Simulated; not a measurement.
Timings for Mg4Rh: PBE and r²SCAN

The system is a crystal of composition Mg4Rh. A run at the r²SCAN level (10 atoms, 6×6×6 k mesh) needed 15 min, on 1 thread of an Intel Xeon at 2.5 GHz (Skylake/Cascade Lake).

Cell: 10 atoms, space group C2/m, edges of 6.285, 6.285 and 5.739 Å, angles of 106.1°, 106.1° and 91.3°, 20.80 Å³ per atom. Single points with forces, stress, bands on a path, DOS, Bader charges and populations, computed with an electronic-structure code. Settings: a 6×6×6 k mesh; no spin polarisation. Each run used 1 thread of an Intel Xeon at 2.5 GHz (Skylake/Cascade Lake).

Method  Basis        Gap (eV)  Pressure (GPa)  Largest force (eV/Å)  Wall time  Notes
PBE     PAW, 420 eV  none      0.0             0.003                 11 min     also fields on a grid
r²SCAN  PAW, 500 eV  none      −1.4            0.106                 15 min

No cost ratio is given, since the runs differ in settings.

The r²SCAN run was launched with:
    dft run input.yaml --threads 1 --pin off --max-ram 2560MiB --backend cpu --events-out ev --progress --plain --runs-dir out

Times are wall-clock times, each measured once on a host shared with other jobs, which makes it rough. The program was a development build of December 2026, and later builds may differ in speed. The results hold for the settings shown, and need not be converged.
